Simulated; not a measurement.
# C4H7FO: results and run times by method

C4H7FO (SMILES C=COC(C)F) has 13 atoms, and is taken here as neutral and with spin multiplicity 1. A run at the CCSD(T)/def2-TZVPP level (284 basis functions) took 7.3 min, on 4 threads of an Arm Neoverse V1. Every run below took under ten minutes.

Neighbour distances: C–F 1.38 Å, C–O 1.36 to 1.38 Å, C–C 1.33 to 1.50 Å, C–H 1.08 to 1.10 Å. Single points, run with an electronic-structure code. Each run used 4 threads of an Arm Neoverse V1.

| Method | Basis | Energy (hartree) | Correlation energy (hartree) | HOMO–LUMO gap (eV) | Dipole (D) | Wall time | Notes |
| --- | --- | --- | --- | --- | --- | --- | --- |
| BLYP-D4 | def2-TZVPP (284 functions) | −331.73726 | – | 5.37 | – | 2.5 s |  |
| revPBE-D4 | def2-TZVPP (284 functions) | −331.73875 | – | 5.43 | – | 2.5 s |  |
| B97M-V | def2-TZVPP (284 functions) | −331.76186 | – | 5.97 | – | 12 s |  |
| r²SCAN-D4 | def2-TZVPP (284 functions) | −331.64490 | – | 5.88 | 1.55 | 6.0 s | also forces |
| HSE06-D4 | def2-TZVPP (284 functions) | −331.43837 | – | 6.86 | – | 3.9 s |  |
| PBE0-D4 | def2-TZVPP (284 functions) | −331.45566 | – | 7.65 | – | 3.4 s |  |
| ωB97X-V | def2-TZVPP (284 functions) | −331.71355 | – | 12.26 | – | 9.5 s |  |
| B2PLYP | def2-TZVPP (284 functions) | −331.56927 | – | – | – | 9.0 s | 6 frozen orbitals |
| MP2 | def2-QZVPP (552 functions) | −331.20999 | −1.23438 | – | – | 35 s | 6 frozen orbitals |
| RPA@PBE | def2-TZVPP (284 functions) | −331.72454 | −1.83135 | – | – | 7.5 s | 6 frozen orbitals |
| CCSD(T) | def2-TZVPP (284 functions) | −331.19358 | −1.23286 | – | – | 7.3 min | 6 frozen orbitals |

At the same numerical settings on the same kind of machine, B2PLYP/def2-TZVPP took about 3.6 times as long as BLYP-D4/def2-TZVPP, RPA@PBE/def2-TZVPP about 3.0 times and CCSD(T)/def2-TZVPP about 170 times. No ratio to BLYP-D4/def2-TZVPP is drawn for r²SCAN-D4/def2-TZVPP or MP2/def2-QZVPP, since the runs differ in settings.

The CCSD(T)/def2-TZVPP run was launched with `dft run in.yaml --threads 4 --pin off --events-out ev --progress --plain --max-ram 10444MiB`.

Each time is the wall time of a single run on a shared host, where other jobs can slow it. The program was a development build of December 2026, and later builds may differ in speed. Unless noted, its times include a search for a lower state from other starts. Results belong to these settings; their convergence is not shown here.
